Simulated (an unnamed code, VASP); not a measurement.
# What PBE and HSE06 cost for ScB3N4

The system is a crystal of composition ScB3N4. A run at the HSE06 level (8 atoms, 4×6×4 k mesh) took 74 s in the unnamed code, on 4 threads of an Intel Xeon Platinum 8488C (Sapphire Rapids).

Cell: 8 atoms, space group Pm, edges of 4.456, 2.645 and 5.535 Å, angles of 90°, 90.8° and 90°, 8.15 Å³ per atom. Single points with forces, stress and bands on a path, computed with the unnamed code. Settings: no spin polarisation. Hardware for each run: 4 threads of an Intel Xeon Platinum 8488C (Sapphire Rapids).

| Method | Basis | k mesh | Gap (eV) | Pressure (GPa) | Largest force (eV/Å) | Wall time | Notes |
| --- | --- | --- | --- | --- | --- | --- | --- |
| PBE | PAW, 420 eV | 6×10×6 | 0.77 | 3.7 | 0.199 | 5.0 s |  |
| r²SCAN | PAW, 500 eV | 6×10×6 | 1.11 | 0.0 | 0.004 | 9.8 s |  |
| HSE06 | PAW, 420 eV | 4×6×4 | 1.98 | −2.0 | 0.183 | 74 s | also fields on a grid |
| PBE0 | PAW, 420 eV | 4×6×4 | 2.73 | −2.0 | 0.191 | 74 s |  |

No ratio to PBE is drawn for r²SCAN, HSE06 or PBE0, since the runs differ in settings.

Starting cell: 8 atoms, space group Pm, edges of 4.473, 2.657 and 5.576 Å, angles of 90°, 90.8° and 90°, 8.28 Å³ per atom. Relaxation of cell and atoms, computed with VASP 6.6.1. Settings: plane waves to 660 eV with PAW (B, N, Sc_sv); a 6×8×4 k mesh; no spin polarisation; r²SCAN. Result: relaxed volume 8.19 Å³/atom, gap 1.09 eV.

The HSE06 run was launched with `dft run input.yaml --threads 4 --pin off --max-ram 6451MiB --backend cpu --events-out ev --progress --plain --runs-dir out`.

Each time is the wall time of a single run on a shared host, where other jobs can slow it. The times of the unnamed code are those of a development build of December 2026. Gaps are read on the k mesh, which can miss the band edges. Results belong to these settings; their convergence is not shown here.
